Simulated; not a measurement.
# The cost of calculations on Zr5N2

The system is a crystal of composition Zr5N2. A run at the r²SCAN level (7 atoms, 12×12×4 k mesh) finished in 26 s, on 1 thread of an Intel Xeon 6975P-C (Granite Rapids). Every run below took under a minute.

Cell: 7 atoms, space group P-3m1, edges of 3.273, 3.273 and 13.207 Å, angles of 90°, 90° and 120°, 17.51 Å³ per atom. Single points with forces and stress, run with an electronic-structure code. Settings: no spin polarisation. Each one ran with 1 thread of an Intel Xeon 6975P-C (Granite Rapids).
- PBE (plane waves to 420 eV with PAW; 6×6×2 mesh): 2.7 s; no gap, pressure −0.1 GPa, largest force 0.043 eV/Å
- r²SCAN (plane waves to 500 eV with PAW; 12×12×4 mesh): 26 s; no gap, pressure −0.1 GPa, largest force 0.032 eV/Å

No ratio is drawn from the two times, since the runs differ in settings.

The r²SCAN run was launched with `dft run input.yaml --threads 1 --pin off --max-ram 2560MiB --backend cpu --events-out ev --progress --plain --runs-dir out`.

Times are wall-clock times, each measured once on a host shared with other jobs, which makes it rough. The program was a development build of December 2026, and later builds may differ in speed. Results belong to these settings; their convergence is not shown here.
